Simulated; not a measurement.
# How long does r²SCAN take for C2H7O2?

C2H7O2 (SMILES CC(O)[OH2+]) has 11 atoms, and is taken here with a charge of +1 and with spin multiplicity 1. A run at the r²SCAN-D4/def2-SVP level (91 basis functions) needed 1.1 s, on 1 thread of an Intel Xeon 6975P-C (Granite Rapids). Every run below took under ten seconds.

Neighbour distances: C–O 1.31 to 1.69 Å, C–C 1.49 Å, O–H 0.97 to 0.98 Å, C–H 1.09 Å. Single points, run with an electronic-structure code. Each run used 1 thread of an Intel Xeon 6975P-C (Granite Rapids).

| Method | Basis | Energy (hartree) | Wall time | Notes |
| --- | --- | --- | --- | --- |
| r²SCAN-D4 | def2-SVP (91 functions) | −230.28546 | 1.1 s | no search from other starts |
| HF | STO-3G (27 functions) | −226.35539 | 0.12 s |  |

No cost ratio is given, since the runs differ in settings.

The r²SCAN-D4/def2-SVP run was launched with `dft run input.yaml --threads 1 --pin off --max-ram 2610MiB --events-out events.jsonl --progress --plain --runs-dir runs`.

Each time is the wall time of a single run on a host shared with other jobs, which makes it rough. The program was a development build of December 2026, and later builds may differ in speed. Unless noted, its times include a search for a lower state from other starts. Results belong to these settings; their convergence is not shown here.
